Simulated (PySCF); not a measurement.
# The cost of calculations on C7H6FO

C7H6FO (SMILES [O-]Cc1cccc(F)c1) has 15 atoms, and is taken here with a charge of −1 and with spin multiplicity 1. A TDDFT calculation at the CAM-B3LYP/def2-SVPD level (234 basis functions) took 53 s in PySCF, on 1 thread of an Intel Xeon Platinum 8259CL (Cascade Lake). Every run below took under a minute.

Neighbour distances: C–F 1.36 Å, C–O 1.31 Å, C–C 1.38 to 1.54 Å, C–H 1.09 to 1.14 Å. TDDFT calculation with polarisability, run with PySCF 2.14.0 (with in-house routines). Settings: def2-SVPD (234 functions); density fitting. CAM-B3LYP (6 singlets) took 53 s on 1 thread of an Intel Xeon Platinum 8259CL (Cascade Lake). Result: lowest singlet excitation 3.53 eV, HOMO–LUMO gap 6.14 eV.

The geometry is the same as above. Single point, computed with PySCF 2.14.0 (with in-house routines). Settings: ma-def2-SVP (192 functions); density fitting. ωB97X-D3(BJ) took 18 s on 1 thread of an Intel Xeon Platinum 8259CL (Cascade Lake). Result: energy −445.26054 hartree, HOMO–LUMO gap 7.23 eV.

Times are wall-clock times, each measured once on a shared host, where other jobs can slow it. Results belong to these settings; their convergence is not shown here.
